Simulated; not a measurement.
# Timings for C6H6F2S: r²SCAN, CCSD(T) and more

C6H6F2S (SMILES FC1(F)C2C=CSCC21) has 15 atoms, and is taken here as neutral and with spin multiplicity 1. A run at the CCSD(T)/def2-SVP level (160 basis functions) took 67 s, on 4 threads of an Arm Neoverse V2. Every run below took under five minutes.

Neighbour distances: C–S 1.76 to 1.84 Å, C–F 1.34 to 1.35 Å, C–C 1.34 to 1.55 Å, C–H 1.09 to 1.10 Å. Single points, computed with an electronic-structure code. Each one ran with 4 threads of an Arm Neoverse V2.

| Method | Basis | Energy (hartree) | Correlation energy (hartree) | Wall time | Notes |
| --- | --- | --- | --- | --- | --- |
| MP2 | def2-TZVPP (374 functions) | −828.85803 | −1.63218 | 15 s | 13 frozen orbitals |
| CCSD(T) | def2-SVP (160 functions) | −827.98179 | −1.39590 | 67 s | 13 frozen orbitals |

No cost ratio is given, since the runs differ in settings.

Another geometry was used too. Neighbour distances: C–S 1.75 to 1.83 Å, C–F 1.35 Å, C–C 1.33 to 1.52 Å, C–H 1.08 to 1.09 Å. Single point, run with an electronic-structure code. Settings: def2-SVP (160 functions); no search from other starts. r²SCAN-D4 took 2.8 s on 4 threads of an Arm Neoverse V2. Result: energy −829.38059 hartree.

The CCSD(T)/def2-SVP run was launched with `dft run input.yaml --threads 4 --pin off --max-ram 7830MiB --events-out events.jsonl --progress --plain --runs-dir runs`.

Each time is the wall time of a single run on a shared host, where other jobs can slow it. The program was a development build of December 2026, and later builds may differ in speed. Unless noted, its times include a search for a lower state from other starts. The results hold for the settings shown, and need not be converged.
